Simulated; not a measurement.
# The cost of calculations on CH3LiN

CH3LiN (SMILES [LiH-][N]=C) has 6 atoms, and is taken here with a charge of −1 and with spin multiplicity 3, which need not be its ground state. A run at the PBE0/def2-TZVPD level (118 basis functions) took 26 s, on 1 thread of an Intel Xeon at 2.5 GHz (Skylake/Cascade Lake). Every run below took under a minute.

Neighbour distances: C–N 1.26 Å, Li–N 1.84 Å, C–H 1.15 Å, Li–H 1.73 Å. Single point, computed with an electronic-structure code. Settings: def2-TZVPD (118 functions); unrestricted. PBE0 took 26 s on 1 thread of an Intel Xeon at 2.5 GHz (Skylake/Cascade Lake). Result: energy −101.98461 hartree.

Another geometry was used too. Neighbour distances: C–N 1.21 Å, Li–N 1.82 Å, C–H 1.14 Å, Li–H 1.46 Å. Single point, run with an electronic-structure code. Settings: def2-SVPD (76 functions); unrestricted; no search from other starts. r²SCAN-D4 took 8.7 s on 1 thread of an Intel Xeon at 2.5 GHz (Skylake/Cascade Lake). Result: energy −101.93343 hartree.

The PBE0/def2-TZVPD run was launched with `dft run input.yaml --threads 1 --pin off --max-ram 2610MiB --events-out events.jsonl --progress --plain --runs-dir runs`.

Each time is the wall time of a single run on a shared host, where other jobs can slow it. The times of the program are those of a development build of December 2026. Unless noted, its times include a search for a lower state from other starts. Results belong to these settings; their convergence is not shown here.
